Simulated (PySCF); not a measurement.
# C2H7ClGeO: results and run times by method

C2H7ClGeO (SMILES C[O][GeH2][CH2]Cl) has 12 atoms, and is taken here as neutral and with spin multiplicity 1. An NMR calculation at the B3LYP/pcSseg-1 level (151 basis functions) finished in 15 s in PySCF, on 1 thread of an Arm Neoverse V1. Every run below took under a minute.

Neighbour distances include: Ge–O 1.78 Å, Ge–C 1.97 Å, C–Cl 1.79 Å, C–O 1.40 Å. NMR calculations, run with PySCF 2.14.0 (with in-house routines). Settings: pcSseg-1 (151 functions); density fitting. Each one ran with 1 thread of an Arm Neoverse V1.
- BP86: 21 s; mean C shielding 133.9 ppm, mean H shielding 27.23 ppm, HOMO–LUMO gap 5.43 eV
- PBE: 21 s; mean C shielding 134.7 ppm, mean H shielding 27.19 ppm, HOMO–LUMO gap 5.40 eV
- B3LYP: 15 s; mean C shielding 134.7 ppm, mean H shielding 27.51 ppm, HOMO–LUMO gap 7.43 eV
- BHandHLYP: 13 s; mean C shielding 142.3 ppm, mean H shielding 27.73 ppm, HOMO–LUMO gap 10.30 eV
- PBE0: 14 s; mean C shielding 141.5 ppm, mean H shielding 27.42 ppm, HOMO–LUMO gap 7.92 eV

At the same numerical settings on the same kind of machine, PBE0 took about 0.64 times as long as PBE. A ratio under one can come from fewer iterations or a quieter host.

Times are wall-clock times, each measured once on a shared host, where other jobs can slow it. The results hold for the settings shown, and need not be converged.
